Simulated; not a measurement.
# C4H2F8 at 2 levels of theory: results, times and hardware

C4H2F8 has 14 atoms, and is taken here with a charge of −1 and with spin multiplicity 2. A run at the revPBE0-D4/def2-mTZVPP level (278 basis functions) took 5.5 s, on one NVIDIA H100 GPU and 4 threads of an AMD EPYC 7R13 (Zen 3). Every run below took under ten seconds.

Neighbour distances: C–F 1.32 to 1.36 Å, C–C 1.52 to 1.55 Å, C–H 1.09 Å. Single point with forces, computed with an electronic-structure code. Settings: def2-mTZVPP (278 functions); unrestricted; no search from other starts. revPBE0-D4 took 5.5 s on one NVIDIA H100 GPU and 4 threads of an AMD EPYC 7R13 (Zen 3). Result: energy −952.22326 hartree.

Another geometry was used too. Neighbour distances: C–F 1.26 to 1.44 Å, C–C 1.43 to 1.57 Å, C–H 1.07 to 1.15 Å. The geometry need not be a minimum. Single point with forces, computed with an electronic-structure code. Settings: cc-pVDZ (178 functions); unrestricted. revPBE-D4 took 9.6 s on 4 threads of an AMD EPYC 7R13 (Zen 3). Result: energy −952.00110 hartree.

The revPBE0-D4/def2-mTZVPP run was launched with `dft run in.yaml --threads 4 --pin off --events-out ev --progress --plain --max-ram 46080MiB --backend cuda --devices 0, --max-vram 37GiB`.

Each time is the wall time of a single run on a shared host, where other jobs can slow it. Other jobs may have used the GPU too. The times of the program are those of a development build of December 2026. Unless noted, its times include a search for a lower state from other starts. Results belong to these settings; their convergence is not shown here.
